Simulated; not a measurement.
# Timings for C3H9BGeO: r²SCAN, CCSD(T) and more

C3H9BGeO (SMILES C=CCB[O][GeH3]) has 15 atoms, and is taken here as neutral and with spin multiplicity 1. A run at the CCSD(T)/def2-SVP level (147 basis functions) finished in 39 s, on 4 threads of an Arm Neoverse V1. Every run below took under a minute.

Neighbour distances include: Ge–O 1.83 Å, B–O 1.36 Å, C–C 1.35 to 1.50 Å, B–C 1.60 Å. Single points, computed with an electronic-structure code. Hardware for each run: 4 threads of an Arm Neoverse V1.

| Method | Basis | Energy (hartree) | Correlation energy (hartree) | Wall time | Notes |
| --- | --- | --- | --- | --- | --- |
| MP2 | def2-TZVPP (329 functions) | −2294.97486 | −1.09593 | 9.9 s | 14 frozen orbitals |
| CCSD(T) | def2-SVP (147 functions) | −2294.36718 | −1.00069 | 39 s | 14 frozen orbitals |

No cost ratio is given, since the runs differ in settings.

Another geometry was used too. Neighbour distances include: Ge–O 1.75 Å, B–O 1.32 Å, C–C 1.32 to 1.49 Å, B–C 1.61 Å. Single point, computed with an electronic-structure code. Settings: def2-SVP (147 functions); no search from other starts. r²SCAN-D4 took 2.1 s on 4 threads of an Arm Neoverse V1. Result: energy −2296.27285 hartree.

The CCSD(T)/def2-SVP run was launched with `dft run input.yaml --threads 4 --pin off --max-ram 7830MiB --events-out events.jsonl --progress --plain --runs-dir runs`.

Each time is the wall time of a single run on a shared host, where other jobs can slow it. The program was a development build of December 2026, and later builds may differ in speed. Unless noted, its times include a search for a lower state from other starts. The results hold for the settings shown, and need not be converged.
